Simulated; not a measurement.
# What PBE and HSE06 cost for GaN

The system is a periodic cell of composition GaN. A run at the HSE06 level (64 atoms, 1×1×1 k mesh) finished in 4.5 min, on 7 threads of an Arm Neoverse V2. Every run below took under five minutes.

Cell: 64 atoms, space group F-43m, edges of 8.996 Å, angles of 90°, 11.38 Å³ per atom. Single points with forces, populations and analysis of states, run with an electronic-structure code. Settings: no spin polarisation.

| Method | Basis | k mesh | Gap (eV) | Largest force (eV/Å) | Wall time | Hardware | Notes |
| --- | --- | --- | --- | --- | --- | --- | --- |
| PBE | PAW, 420 eV | 1×1×1 shifted | 3.06 | 0.008 | 16 s | 1 × NVIDIA H100 + 2 threads, AMD EPYC 7R13 (Zen 3) | symmetry off |
| r²SCAN | PAW, 500 eV | 1×1×1 | 2.15 | 0.000 | 29 s | 7 threads, Arm Neoverse V2 |  |
| HSE06 | PAW, 420 eV | 1×1×1 | 3.04 | 0.000 | 4.5 min | 7 threads, Arm Neoverse V2 |  |

No ratio to PBE is drawn for r²SCAN or HSE06, since the runs differ in hardware and settings.

Times are wall-clock times, each measured once on a host shared with other jobs, which makes it rough. Other jobs may have used the GPU too. The times of the program are those of a development build of December 2026. Gaps are read on the k mesh, which can miss the band edges. The 1×1×1 mesh is coarse, and a denser one would cost more. The results hold for the settings shown, and need not be converged.
